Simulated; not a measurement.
# The cost of calculations on La2Bi2S4OF

The system is a crystal of composition La2Bi2S4OF. A relaxation of cell and atoms at the r²SCAN level (10 atoms, 10×10×4 k mesh) took 3.4 min, on 8 threads of an AMD EPYC 7R43 (Zen 3). Every run below took under five minutes.

Starting cell: 10 atoms, space group P-4m2, edges of 4.110, 4.110 and 13.150 Å, angles of 90°, 22.21 Å³ per atom. Relaxations of cell and atoms, computed with an electronic-structure code. Further output: fields on a grid. Settings: a 10×10×4 k mesh; no spin polarisation.
- PBE (plane waves to 420 eV with PAW): 4.4 min on 4 threads of an Arm Neoverse V2; relaxed volume 22.43 Å³/atom, no gap
- r²SCAN (plane waves to 500 eV with PAW): 3.4 min on 8 threads of an AMD EPYC 7R43 (Zen 3); relaxed volume 22.09 Å³/atom, no gap

No cost ratio is given, since the runs differ in hardware and settings.

The r²SCAN run was launched with `dft run input.yaml --threads 8 --pin off --max-ram 22528MiB --backend cpu --events-out ev --progress --plain --runs-dir out`.

Times are wall-clock times, each measured once on a host shared with other jobs, which makes it rough. The program was a development build of December 2026, and later builds may differ in speed. The results hold for the settings shown, and need not be converged.
